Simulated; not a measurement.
# What HF and r²SCAN cost for C6H5NO

C6H5NO (SMILES C#Cc1ccn(O)c1) has 13 atoms, and is taken here as neutral and with spin multiplicity 1. A run at the r²SCAN-D4/def2-SVP level (137 basis functions) finished in 5.7 s, on 2 threads of an Intel Xeon at 2.5 GHz (Skylake/Cascade Lake). Every run below took under ten seconds.

Neighbour distances include: N–O 1.38 Å, C–N 1.35 to 1.36 Å, C–C 1.20 to 1.42 Å, O–H 0.97 Å. Single points, computed with an electronic-structure code. Each one ran with 2 threads of an Intel Xeon at 2.5 GHz (Skylake/Cascade Lake).

| Method | Basis | Energy (hartree) | HOMO–LUMO gap (eV) | Wall time | Notes |
| --- | --- | --- | --- | --- | --- |
| r²SCAN-D4 | def2-SVP (137 functions) | −361.00754 | 4.86 | 5.7 s | no search from other starts |
| HF | STO-3G (45 functions) | −354.75203 | – | 0.92 s |  |

No cost ratio is given, since the runs differ in settings.

The r²SCAN-D4/def2-SVP run was launched with `dft run input.yaml --threads 2 --pin off --max-ram 5220MiB --events-out events.jsonl --progress --plain --runs-dir runs`.

Each time is the wall time of a single run on a shared host, where other jobs can slow it. The program was a development build of December 2026, and later builds may differ in speed. Unless noted, its times include a search for a lower state from other starts. Results belong to these settings; their convergence is not shown here.
